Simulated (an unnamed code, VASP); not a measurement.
# NaZn8Al16O32 at 2 levels of theory: results, times and hardware

The system is a supercell of composition NaZn8Al16O32. A run at the r²SCAN level (57 atoms, 1×1×1 shifted k mesh) needed 5.3 s in the unnamed code, on one NVIDIA GB300 GPU and 8 threads of an Arm Neoverse V2.

Cell: 57 atoms, edges of 8.091 Å, angles of 90°, 9.29 Å³ per atom. Single point with forces, populations and analysis of states, computed with the unnamed code. Settings: plane waves to 500 eV with PAW; a 1×1×1 shifted k mesh; spin-polarised; symmetry off. r²SCAN took 5.3 s on one NVIDIA GB300 GPU and 8 threads of an Arm Neoverse V2. Result: gap 0.12 eV, largest force 0.170 eV/Å, net moment 1.00 μB.

Cell: 57 atoms, edges of 8.091 Å, angles of 90°, 9.29 Å³ per atom. Its atoms' positions may differ from those above. Single point with forces, stress and populations, computed with VASP 6.6.1. Settings: plane waves to 520 eV with PAW (Al, Na_pv, O, Zn); a 1×1×1 shifted k mesh; spin-polarised; symmetry off; PBEsol with 1 MPI rank on an Intel Xeon Platinum 8259CL (Cascade Lake). Result: gap 0.14 eV, pressure 6.6 GPa, largest force 0.104 eV/Å, net moment 0.78 μB.

The r²SCAN run was launched with `dft run in.yaml --threads 8 --pin off --max-ram 118750MiB --runs-dir r --events-out ev --progress --plain --backend cuda --devices 0,`.

Each time is the wall time of a single run on a shared host, where other jobs can slow it. Other jobs may have used the GPU too. The times of the unnamed code are those of a development build of December 2026. With spin, its times can include a search for a lower state. Gaps lie between the cell's highest filled and lowest empty level on the k mesh. The 1×1×1 mesh is coarse, and a denser one would cost more. Results belong to these settings; their convergence is not shown here.
